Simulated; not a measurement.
# The cost of calculations on C5H9BO2

C5H9BO2 (SMILES C=CC=C(C)B(O)O) has 17 atoms, and is taken here as neutral and with spin multiplicity 1. A run at the CCSD(T)/def2-SVP level (157 basis functions) took 87 s, on 2 threads of an Intel Xeon at 2.7 GHz.

Neighbour distances include: B–O 1.37 Å, C–C 1.35 to 1.51 Å, B–C 1.57 Å, O–H 0.96 Å. Single points, computed with an electronic-structure code. Each one ran with 2 threads of an Intel Xeon at 2.7 GHz.

| Method | Basis | Energy (hartree) | Correlation energy (hartree) | Wall time | Notes |
| --- | --- | --- | --- | --- | --- |
| MP2 | def2-TZVPP (374 functions) | −370.61357 | −1.39041 | 24 s | 8 frozen orbitals |
| CCSD(T) | def2-SVP (157 functions) | −370.02818 | −1.22909 | 87 s | 8 frozen orbitals |

No ratio is drawn from the two times, since the runs differ in settings.

Another geometry was used too. Neighbour distances include: B–O 1.36 Å, C–C 1.33 to 1.50 Å, B–C 1.58 Å, O–H 0.96 Å. Single point, run with an electronic-structure code. Settings: def2-SVP (157 functions); no search from other starts. r²SCAN-D4 took 3.6 s on 2 threads of an Intel Xeon at 2.7 GHz. Result: energy −370.83842 hartree.

The CCSD(T)/def2-SVP run was launched with `dft run input.yaml --threads 2 --pin off --max-ram 5220MiB --events-out events.jsonl --progress --plain --runs-dir runs`.

Each time is the wall time of a single run on a host shared with other jobs, which makes it rough. The program was a development build of December 2026, and later builds may differ in speed. Unless noted, its times include a search for a lower state from other starts. The results hold for the settings shown, and need not be converged.
